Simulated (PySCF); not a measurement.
# The cost of calculations on C5H4ClF

C5H4ClF (SMILES C#CC(F)=CCCl) has 11 atoms, and is taken here as neutral and with spin multiplicity 1. An NMR calculation at the PBE0/aug-pcSseg-1 level (225 basis functions) finished in 21 s in PySCF, on 1 thread of an Arm Neoverse V2.

Neighbour distances: C–Cl 1.81 Å, C–F 1.35 Å, C–C 1.20 to 1.48 Å, C–H 1.05 to 1.09 Å. NMR calculations, run with PySCF 2.14.0 (with in-house routines). Settings: density fitting. Each one ran with 1 thread of an Arm Neoverse V2.

| Method | Basis | Mean C shielding (ppm) | Mean H shielding (ppm) | HOMO–LUMO gap (eV) | Wall time | Notes |
| --- | --- | --- | --- | --- | --- | --- |
| BLYP | pcSseg-1 (146 functions) | 77.8 | 27.29 | 3.93 | 21 s | also field gradients, a triplet excitation and fields on a grid |
| PBE0 | aug-pcSseg-1 (225 functions) | 84.5 | 26.78 | 5.90 | 21 s | continuum solvent, dichloromethane |

No cost ratio is given, since the runs differ in settings.

Times are wall-clock times, each measured once on a shared host, where other jobs can slow it. The results hold for the settings shown, and need not be converged.
